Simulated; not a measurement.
# Si48C47H: results and run times by method

The system is a supercell of composition Si48C47H with a charge of −2 per cell. A run at the HSE06 level (96 atoms, 1×1×1 shifted k mesh) needed 42 s, on one NVIDIA H100 GPU and 4 threads of an AMD EPYC 7R13 (Zen 3), building on an earlier run. Every run below took under a minute.

Cell: 96 atoms, edges of 10.718, 10.718 and 10.129 Å, angles of 90°, 90° and 120°, 10.50 Å³ per atom. Single points with forces, computed with an electronic-structure code. Settings: spin-polarised; total moment held. Hardware for each run: one NVIDIA H100 GPU and 4 threads of an AMD EPYC 7R13 (Zen 3).

| Method | Basis | k mesh | Gap (eV) | Largest force (eV/Å) | Net moment (μB) | Wall time | Notes |
| --- | --- | --- | --- | --- | --- | --- | --- |
| PBE | PAW (an earlier set), 420 eV | 2×2×2 shifted | 0.36 | 0.070 | 1.00 | 16 s | started from an earlier run; also populations, field gradients and analysis of states |
| r²SCAN | PAW (an earlier set), 500 eV | 1×1×1 shifted | 0.98 | 0.111 | 1.00 | 3.8 s |  |
| HSE06 | PAW (an earlier set), 420 eV | 1×1×1 shifted | – | 0.135 | – | 42 s | started from an earlier run; also populations, field gradients and analysis of states |

No ratio to PBE is drawn for r²SCAN or HSE06, since the runs differ in settings. At one k point in this cell, the results of HSE06 may be off.

Each time is the wall time of a single run on a host shared with other jobs, which makes it rough. Other jobs may have used the GPU too. The program was a development build of December 2026, and later builds may differ in speed. With spin, its times can include a search for a lower state. Gaps lie between the cell's highest filled and lowest empty level on the k mesh. The results hold for the settings shown, and need not be converged.
